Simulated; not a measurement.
# What PBE and HSE06 cost for Ga4AsP3

The system is a crystal of composition Ga4AsP3. A run at the HSE06 level (8 atoms, 4×2×4 k mesh) needed 7.6 min, on 4 threads of an Intel Xeon at 2.5 GHz (Skylake/Cascade Lake).

Cell: 8 atoms, space group Pmm2, edges of 3.894, 7.785 and 5.500 Å, angles of 90°, 20.84 Å³ per atom. Single points with forces, stress and bands on a path, computed with an electronic-structure code. Settings: no spin polarisation. Hardware for each run: 4 threads of an Intel Xeon at 2.5 GHz (Skylake/Cascade Lake).
- PBE (plane waves to 420 eV with PAW; 6×4×6 mesh; also fields on a grid): 38 s; gap 1.40 eV, pressure 2.6 GPa, largest force 0.061 eV/Å
- r²SCAN (plane waves to 500 eV with PAW; 6×4×6 mesh; also fields on a grid): 38 s; gap 1.68 eV, pressure 0.0 GPa, largest force 0.002 eV/Å
- HSE06 (plane waves to 420 eV with PAW; 4×2×4 mesh): 7.6 min; gap 2.05 eV, pressure 0.8 GPa, largest force 0.010 eV/Å
- PBE0 (plane waves to 420 eV with PAW; 4×2×4 mesh): 7.4 min; gap 2.71 eV, pressure 0.5 GPa, largest force 0.010 eV/Å

No ratio to PBE is drawn for r²SCAN, HSE06 or PBE0, since the runs differ in settings.

Starting cell: 8 atoms, space group Pmm2, edges of 3.936, 7.870 and 5.559 Å, angles of 90°, 21.53 Å³ per atom. Relaxation of cell and atoms, computed with an electronic-structure code. Settings: plane waves to 500 eV with PAW; a 6×4×4 k mesh; no spin polarisation. r²SCAN took 2.0 min on 4 threads of an Intel Xeon at 2.5 GHz (Skylake/Cascade Lake). Result: relaxed volume 20.84 Å³/atom, gap 1.68 eV.

The HSE06 run was launched with `dft run input.yaml --threads 4 --pin off --max-ram 6451MiB --backend cpu --events-out ev --progress --plain --runs-dir out`.

Times are wall-clock times, each measured once on a shared host, where other jobs can slow it. The times of the program are those of a development build of December 2026. Gaps are read on the k mesh, which can miss the band edges. Results belong to these settings; their convergence is not shown here.
